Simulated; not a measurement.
The cost of calculations on In9P9H24

In9P9H24 has 42 atoms, and is taken here with a charge of +1 and with spin multiplicity 2. A run at the PBE0-D4/def2-SVP level (516 basis functions) needed 40 s, on one NVIDIA H100 GPU and 2 threads of an AMD EPYC 7R13 (Zen 3). Every run below took under a minute.

Neighbour distances: In–P 2.53 to 2.64 Å, In–H 1.73 to 1.75 Å, P–H 1.43 to 1.44 Å. Single points, run with an electronic-structure code. Settings: def2-SVP (516 functions); unrestricted; no search from other starts; density fitting; core potential. Each run used one NVIDIA H100 GPU and 2 threads of an AMD EPYC 7R13 (Zen 3).

Method   Energy (hartree)  Wall time  Notes
PBE-D4   −4795.49304       17 s       started from an earlier run
SVWN5    −4782.63880       12 s
PBE0-D4  −4795.78804       40 s

No ratio to PBE-D4 is drawn for PBE0-D4, since the runs differ in settings.

The PBE0-D4 run was launched with:
    dft run in.yaml --threads 2 --pin off --events-out ev --progress --plain --max-ram 32768MiB --backend cuda --devices 0, --max-vram 18GiB

Each time is the wall time of a single run on a shared host, where other jobs can slow it. Other jobs may have used the GPU too. The program was a development build of December 2026, and later builds may differ in speed. Results belong to these settings; their convergence is not shown here.
